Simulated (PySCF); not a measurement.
# The cost of calculations on SiPH4Br2

SiPH4Br2 (SMILES [PH3+][SiH](Br)Br) has 8 atoms, and is taken here with a charge of +1 and with spin multiplicity 1. A run at the B2PLYP/def2-TZVP level (194 basis functions) finished in 2.2 min in PySCF, on 1 thread of an Intel Xeon at 2.7 GHz. Every run below took under five minutes.

Neighbour distances: Si–Br 2.19 Å, Si–P 2.37 Å, P–H 1.38 Å, Si–H 1.45 Å. Single points, run with PySCF 2.14.0. Each run used 1 thread of an Intel Xeon at 2.7 GHz.

| Method | Basis | Energy (hartree) | HOMO–LUMO gap (eV) | Wall time | Notes |
| --- | --- | --- | --- | --- | --- |
| SVWN5 | 6-31G* (108 functions) | −5771.16778 | 4.92 | 48 s | also forces |
| HF | def2-SVP (120 functions) | −5775.83935 | 13.85 | 23 s | also forces |
| B3LYP | 6-31G* (108 functions) | −5780.80193 | 6.62 | 70 s | also forces |
| PBE0 | def2-SVP (120 functions) | −5779.70143 | 7.28 | 53 s | also forces |
| B2PLYP | def2-TZVP (194 functions) | −5780.38057 | – | 2.2 min | 28 frozen orbitals |

At the same numerical settings on the same kind of machine, B3LYP/6-31G* took about 1.4 times as long as SVWN5/6-31G*. No ratio to SVWN5/6-31G* is drawn for PBE0/def2-SVP or B2PLYP/def2-TZVP, since the runs differ in settings.

The B2PLYP/def2-TZVP run was launched with `OMP_NUM_THREADS=1 python job.py`.

Each time is the wall time of a single run on a shared host, where other jobs can slow it. The results hold for the settings shown, and need not be converged.
